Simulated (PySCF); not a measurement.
# C6H10BP at 5 levels of theory: results, times and hardware

C6H10BP (SMILES [BH3-][PH2+]c1ccccc1) has 18 atoms, and is taken here as neutral and with spin multiplicity 1. An NMR calculation at the PBE0/pcSseg-1 level (193 basis functions) finished in 24 s in PySCF, on 1 thread of an Arm Neoverse V1. Every run below took under a minute.

Neighbour distances include: C–P 1.82 Å, B–P 1.92 Å, C–C 1.39 to 1.40 Å, P–H 1.42 Å. NMR calculations, computed with PySCF 2.14.0 (with in-house routines). Settings: pcSseg-1 (193 functions); density fitting. Each run used 1 thread of an Arm Neoverse V1.
- BP86: 38 s; mean C shielding 46.8 ppm, mean H shielding 26.05 ppm, HOMO–LUMO gap 4.65 eV
- KT3: 40 s; mean C shielding 59.0 ppm, mean H shielding 26.25 ppm, HOMO–LUMO gap 4.71 eV
- B97-2: 23 s; mean C shielding 51.5 ppm, mean H shielding 26.19 ppm, HOMO–LUMO gap 6.26 eV
- PBE0 (continuum solvent, cyclohexane): 24 s; mean C shielding 48.9 ppm, mean H shielding 26.00 ppm, HOMO–LUMO gap 6.58 eV
- ωB97X-D: 34 s; mean C shielding 48.1 ppm, mean H shielding 26.17 ppm, HOMO–LUMO gap 9.99 eV

With matching settings and hardware, ωB97X-D took about 0.88 times as long as BP86. A ratio under one can come from fewer iterations or a quieter host. No ratio to BP86 is drawn for PBE0, since the runs differ in settings.

Times are wall-clock times, each measured once on a host shared with other jobs, which makes it rough. The results hold for the settings shown, and need not be converged.
